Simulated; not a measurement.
# Timings for SrHgO2: PBE and r²SCAN

The system is a crystal of composition SrHgO2. A relaxation of cell and atoms at the r²SCAN level (4 atoms, 9×9×9 k mesh) needed 89 s, on 1 thread of an Arm Neoverse V1. Every run below took under five minutes.

Starting cell: 4 atoms, space group R-3m, edges of 6.751 Å, angles of 33.1°, 20.44 Å³ per atom. Relaxations of cell and atoms, run with an electronic-structure code. Settings: no spin polarisation. Each one ran with 1 thread of an Arm Neoverse V1.
- PBE (plane waves to 420 eV with PAW; 12×12×12 mesh): 86 s; relaxed volume 20.89 Å³/atom, gap 2.34 eV
- r²SCAN (plane waves to 500 eV with PAW; 9×9×9 mesh): 89 s; relaxed volume 20.22 Å³/atom, gap 2.87 eV

No ratio is drawn from the two times, since the runs differ in settings.

The r²SCAN run was launched with `dft run input.yaml --threads 1 --pin off --max-ram 2560MiB --backend cpu --events-out ev --progress --plain --runs-dir out`.

Times are wall-clock times, each measured once on a shared host, where other jobs can slow it. The program was a development build of December 2026, and later builds may differ in speed. Gaps are read on the k mesh, which can miss the band edges. The results hold for the settings shown, and need not be converged.
